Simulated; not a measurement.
# How long does B2PLYP take for CH5CuN?

CH5CuN has 8 atoms, and is taken here as neutral and with spin multiplicity 2. A run at the B2PLYP/def2-TZVP level (137 basis functions) took 25 s, on 1 thread of an AMD EPYC 7R13 (Zen 3).

Neighbour distances: Cu–N 1.81 Å, Cu–C 1.92 Å, N–H 1.02 Å, C–H 1.10 to 1.11 Å. Single points, run with an electronic-structure code. Settings: def2-TZVP (137 functions); unrestricted. Each one ran with 1 thread of an AMD EPYC 7R13 (Zen 3).
- PBE: 7.0 s; energy −1736.03876 hartree
- r²SCAN: 9.5 s; energy −1736.33623 hartree
- B3LYP: 7.5 s; energy −1736.45473 hartree
- PBE0: 8.0 s; energy −1736.03204 hartree
- ωB97M-V: 64 s; energy −1736.24270 hartree
- B2PLYP (11 frozen orbitals): 25 s; energy −1735.99361 hartree

No ratio to PBE is drawn for the higher levels, because of searches for a lower state.

The B2PLYP run was launched with `dft run in.yaml --threads 1 --pin off --events-out ev --progress --plain --max-ram 8192MiB --backend cpu`.

Times are wall-clock times, each measured once on a shared host, where other jobs can slow it. The program was a development build of December 2026, and later builds may differ in speed. Unless noted, its times include a search for a lower state from other starts. Results belong to these settings; their convergence is not shown here.
